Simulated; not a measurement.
# The cost of calculations on CH2B2ClF2

CH2B2ClF2 (SMILES [CH2]B(Cl)B(F)F) has 8 atoms, and is taken here as neutral and with spin multiplicity 2. A run at the r²SCAN-D4/def2-SVP level (98 basis functions) finished in 1.9 s, on 2 threads of an Intel Xeon Platinum 8488C (Sapphire Rapids). Every run below took under ten seconds.

Neighbour distances include: B–Cl 1.74 Å, B–F 1.32 to 1.33 Å, B–C 1.49 Å, B–B 1.69 Å. Single points, computed with an electronic-structure code. Settings: unrestricted. Each run used 2 threads of an Intel Xeon Platinum 8488C (Sapphire Rapids).
- r²SCAN-D4 (def2-SVP, 98 functions; no search from other starts): 1.9 s; energy −748.46427 hartree
- HF (STO-3G, 36 functions): 0.26 s; energy −738.08134 hartree

No ratio is drawn from the two times, since the runs differ in settings.

The r²SCAN-D4/def2-SVP run was launched with `dft run input.yaml --threads 2 --pin off --max-ram 4350MiB --events-out events.jsonl --progress --plain --runs-dir runs`.

Each time is the wall time of a single run on a shared host, where other jobs can slow it. The program was a development build of December 2026, and later builds may differ in speed. Unless noted, its times include a search for a lower state from other starts. The results hold for the settings shown, and need not be converged.
